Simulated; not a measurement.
# Timings for CH5FNSi: HF and r²SCAN

CH5FNSi (SMILES N.[H][C-]=[SiH]F) has 9 atoms, and is taken here with a charge of −1 and with spin multiplicity 1. A run at the r²SCAN-D4/def2-SVPD level (127 basis functions) finished in 3.6 s, on 2 threads of an Arm Neoverse N1.

Neighbour distances include: Si–F 1.68 Å, Si–C 1.72 Å, Si–H 1.50 Å, N–H 1.02 to 1.11 Å. No bond of normal length joins CH2FSi and NH3, which come within 1.67 Å. Single points, computed with an electronic-structure code. Each run used 2 threads of an Arm Neoverse N1.

| Method | Basis | Energy (hartree) | Wall time | Notes |
| --- | --- | --- | --- | --- |
| r²SCAN-D4 | def2-SVPD (127 functions) | −484.82640 | 3.6 s | no search from other starts |
| HF | STO-3G (29 functions) | −477.32229 | 0.16 s |  |

No cost ratio is given, since the runs differ in settings.

The r²SCAN-D4/def2-SVPD run was launched with `dft run input.yaml --threads 2 --pin off --max-ram 4350MiB --events-out events.jsonl --progress --plain --runs-dir runs`.

Each time is the wall time of a single run on a host shared with other jobs, which makes it rough. The program was a development build of December 2026, and later builds may differ in speed. Unless noted, its times include a search for a lower state from other starts. Results belong to these settings; their convergence is not shown here.
